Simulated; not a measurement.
C3H7BO at 8 levels of theory: results, times and hardware

C3H7BO (SMILES C=COBC) has 12 atoms, and is taken here as neutral and with spin multiplicity 1. A run at the CCSD(T)/def2-TZVPP level (253 basis functions) needed 2.3 min, on 4 threads of an Arm Neoverse V1.

Neighbour distances include: C–O 1.36 Å, B–O 1.36 Å, C–C 1.32 Å, B–C 1.56 Å. Single points, computed with an electronic-structure code. Each run used 4 threads of an Arm Neoverse V1.

Method     Basis                       Energy (hartree)  Correlation energy (hartree)  HOMO–LUMO gap (eV)  Dipole (D)  Wall time  Notes
PBE-D4     def2-TZVPP (253 functions)  −218.42139        –                             5.02                1.28        2.3 s      also forces
r²SCAN-D4  def2-TZVPP (253 functions)  −218.57616        –                             5.56                1.28        4.3 s      also forces
B3LYP-D4   def2-TZVPP (253 functions)  −218.73222        –                             6.75                1.30        3.7 s      also forces
PBE0-D4    def2-TZVPP (253 functions)  −218.44437        –                             7.22                –           2.3 s
ωB97X-V    def2-TZVPP (253 functions)  −218.63804        –                             11.75               –           7.0 s
B2PLYP     def2-TZVPP (253 functions)  −218.51852        –                             –                   –           4.7 s      5 frozen orbitals
MP2        def2-QZVPP (495 functions)  −218.23311        −0.89093                      –                   –           22 s       5 frozen orbitals
CCSD(T)    def2-TZVPP (253 functions)  −218.24338        −0.91154                      –                   –           2.3 min    5 frozen orbitals

At the same numerical settings on the same kind of machine, r²SCAN-D4/def2-TZVPP took about 1.8 times as long as PBE-D4/def2-TZVPP, and B3LYP-D4/def2-TZVPP about 1.6 times. No ratio to PBE-D4/def2-TZVPP is drawn for the other higher levels, since the runs differ in settings.

The CCSD(T)/def2-TZVPP run was launched with:
    dft run in.yaml --threads 4 --pin off --events-out ev --progress --plain --max-ram 10444MiB

Times are wall-clock times, each measured once on a shared host, where other jobs can slow it. The times of the program are those of a development build of December 2026. Unless noted, its times include a search for a lower state from other starts. Results belong to these settings; their convergence is not shown here.
